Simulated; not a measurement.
# What PBE and RPA@PBE cost for C7H5BrO2Ru

C7H5BrO2Ru has 16 atoms, and is taken here as neutral and with spin multiplicity 1. A run at the RPA@PBE/def2-SVP level (214 basis functions) needed 9.5 s, on 4 threads of an Intel Xeon Platinum 8259CL (Cascade Lake), building on an earlier run. Every run below took under a minute.

Neighbour distances include: Ru–Br 2.53 Å, Ru–C 1.86 to 2.30 Å, C–O 1.16 Å, C–C 1.43 to 1.45 Å. Single points, run with an electronic-structure code. Settings: no search from other starts; core potential; started from an earlier run. Hardware for each run: 4 threads of an Intel Xeon Platinum 8259CL (Cascade Lake).
- PBE-D4 (def2-SVP, 214 functions): 4.1 s; energy −3087.95516 hartree, HOMO–LUMO gap 2.46 eV
- r²SCAN-D4 (def2-TZVP, 397 functions): 14 s; energy −3089.39503 hartree, HOMO–LUMO gap 2.83 eV
- PBE0-D4 (def2-SVP, 214 functions): 7.0 s; energy −3087.99127 hartree, HOMO–LUMO gap 4.57 eV
- MP2 (def2-SVP, 214 functions; 18 frozen orbitals): 8.0 s; energy −3085.66628 hartree, correlation energy −2.01367 hartree
- RPA@PBE (def2-SVP, 214 functions; 18 frozen orbitals): 9.5 s; energy −3086.40597 hartree, correlation energy −2.88773 hartree

No ratio to PBE-D4/def2-SVP is drawn for the higher levels, because of different settings or a start from an earlier run.

The RPA@PBE/def2-SVP run was launched with `dft run in.yaml --threads 4 --pin off --events-out ev --progress --plain --max-ram 6963MiB`.

Each time is the wall time of a single run on a host shared with other jobs, which makes it rough. The times of the program are those of a development build of December 2026. Results belong to these settings; their convergence is not shown here.
